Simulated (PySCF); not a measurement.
How long does PBE0 take for C7H8O2?

C7H8O2 (SMILES O=C(O)C1=CCC=CC1) has 17 atoms, and is taken here as neutral and with spin multiplicity 1. An NMR calculation at the PBE0/pcSseg-1 level (193 basis functions) finished in 29 s in PySCF, on 1 thread of an Arm Neoverse V2. Every run below took under a minute.

Neighbour distances: C–O 1.21 to 1.35 Å, C–C 1.32 to 1.50 Å, O–H 0.97 Å, C–H 1.08 to 1.10 Å. NMR calculations, run with PySCF 2.14.0 (with in-house routines). Settings: density fitting. Each one ran with 1 thread of an Arm Neoverse V2.

Method     Basis                     Mean C shielding (ppm)  Mean H shielding (ppm)  HOMO–LUMO gap (eV)  Wall time  Notes
BHandHLYP  pcSseg-1 (193 functions)  74.9                    27.12                   7.99                29 s       continuum solvent, cyclohexane; also field gradients
LC-ωPBE    pcseg-1 (166 functions)   88.1                    27.08                   10.73               27 s       continuum solvent, dichloromethane
PBE0       pcSseg-1 (193 functions)  76.5                    26.99                   5.93                29 s       also field gradients

No ratio to BHandHLYP/pcSseg-1 is drawn for LC-ωPBE/pcseg-1 or PBE0/pcSseg-1, since the runs differ in settings.

Times are wall-clock times, each measured once on a shared host, where other jobs can slow it. Results belong to these settings; their convergence is not shown here.
